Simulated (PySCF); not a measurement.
# C11H13F: results and run times by method

C11H13F (SMILES CC1=CC=CC=CC1(F)C1CC1) has 25 atoms, and is taken here as neutral and with spin multiplicity 1. A run at the ωB97X-D3(BJ)/ma-def2-SVP level (281 basis functions) needed 21 s in PySCF, on 1 thread of an AMD EPYC 9R45 (Zen 5).

Neighbour distances: C–F 1.40 Å, C–C 1.36 to 1.51 Å, C–H 1.09 to 1.10 Å. Single points, run with PySCF 2.14.0 (with in-house routines). Settings: density fitting. Hardware for each run: 1 thread of an AMD EPYC 9R45 (Zen 5).

| Method | Basis | Energy (hartree) | HOMO–LUMO gap (eV) | Dipole (D) | Wall time |
| --- | --- | --- | --- | --- | --- |
| LC-ωPBE | 6-31+G* (242 functions) | −526.42193 | 9.73 | 1.89 | 40 s |
| ωB97X-D3(BJ) | ma-def2-SVP (281 functions) | −526.63687 | 9.38 | 1.92 | 21 s |

No ratio is drawn from the two times, since the runs differ in settings.

Times are wall-clock times, each measured once on a host shared with other jobs, which makes it rough. Results belong to these settings; their convergence is not shown here.
